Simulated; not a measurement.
# Timings for B2GeHBr: r²SCAN, CCSD(T) and more

B2GeHBr has 5 atoms, and is taken here as neutral and with spin multiplicity 1. A run at the CCSD(T)/def2-TZVP level (164 basis functions) finished in 21 s, on 2 threads of an Intel Xeon 6975P-C (Granite Rapids). Every run below took under a minute.

Neighbour distances include: Ge–Br 2.90 Å, B–Br 1.89 Å, B–Ge 2.05 to 2.20 Å, B–B 1.49 Å. Single points, run with an electronic-structure code. Each one ran with 2 threads of an Intel Xeon 6975P-C (Granite Rapids).

| Method | Basis | Energy (hartree) | Correlation energy (hartree) | HOMO–LUMO gap (eV) | Dipole (D) | Wall time | Notes |
| --- | --- | --- | --- | --- | --- | --- | --- |
| PBE0 | def2-TZVPD (194 functions) | −4700.79484 | – | 3.51 | 1.42 | 4.5 s | also forces |
| CCSD(T) | def2-TZVP (164 functions) | −4698.43192 | −0.75787 | – | – | 21 s | 20 frozen orbitals |

No ratio is drawn from the two times, since the runs differ in settings.

Another geometry was used too. Neighbour distances include: Ge–Br 2.72 Å, B–Br 1.92 Å, B–Ge 2.08 to 2.16 Å, B–B 1.47 Å. Single point, run with an electronic-structure code. Settings: def2-SVP (97 functions); no search from other starts. r²SCAN-D4 took 0.86 s on 2 threads of an Intel Xeon 6975P-C (Granite Rapids). Result: energy −4700.74712 hartree, HOMO–LUMO gap 2.38 eV.

The CCSD(T)/def2-TZVP run was launched with `dft run input.yaml --threads 2 --pin off --max-ram 4350MiB --events-out events.jsonl --progress --plain --runs-dir runs`.

Times are wall-clock times, each measured once on a host shared with other jobs, which makes it rough. The times of the program are those of a development build of December 2026. Unless noted, its times include a search for a lower state from other starts. The results hold for the settings shown, and need not be converged.
